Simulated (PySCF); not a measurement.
# What KT3 and PBE0 cost for C3H2BrF5

C3H2BrF5 (SMILES FC(F)(F)C(F)(F)CBr) has 11 atoms, and is taken here as neutral and with spin multiplicity 1. An NMR calculation at the PBE0/pcSseg-2 level (379 basis functions) needed 56 s in PySCF, on 1 thread of an AMD EPYC 9R45 (Zen 5). Every run below took under five minutes.

Neighbour distances: C–Br 1.92 Å, C–F 1.32 to 1.36 Å, C–C 1.51 to 1.55 Å, C–H 1.09 Å. NMR calculations, computed with PySCF 2.14.0 (with in-house routines). Settings: pcSseg-2 (379 functions); density fitting. Hardware for each run: 1 thread of an AMD EPYC 9R45 (Zen 5).
- KT3: 59 s; mean C shielding 86.1 ppm, mean H shielding 27.93 ppm, HOMO–LUMO gap 5.60 eV
- B97-2: 45 s; mean C shielding 88.0 ppm, mean H shielding 28.00 ppm, HOMO–LUMO gap 7.61 eV
- PBE0 (also field gradients and fields on a grid): 56 s; mean C shielding 88.0 ppm, mean H shielding 27.90 ppm, HOMO–LUMO gap 7.93 eV
- ωB97X-D: 63 s; mean C shielding 88.2 ppm, mean H shielding 28.11 ppm, HOMO–LUMO gap 11.66 eV

At the same numerical settings on the same kind of machine, ωB97X-D took about 1.1 times as long as KT3. No ratio to KT3 is drawn for PBE0, since the runs differ in settings.

Each time is the wall time of a single run on a shared host, where other jobs can slow it. The results hold for the settings shown, and need not be converged.
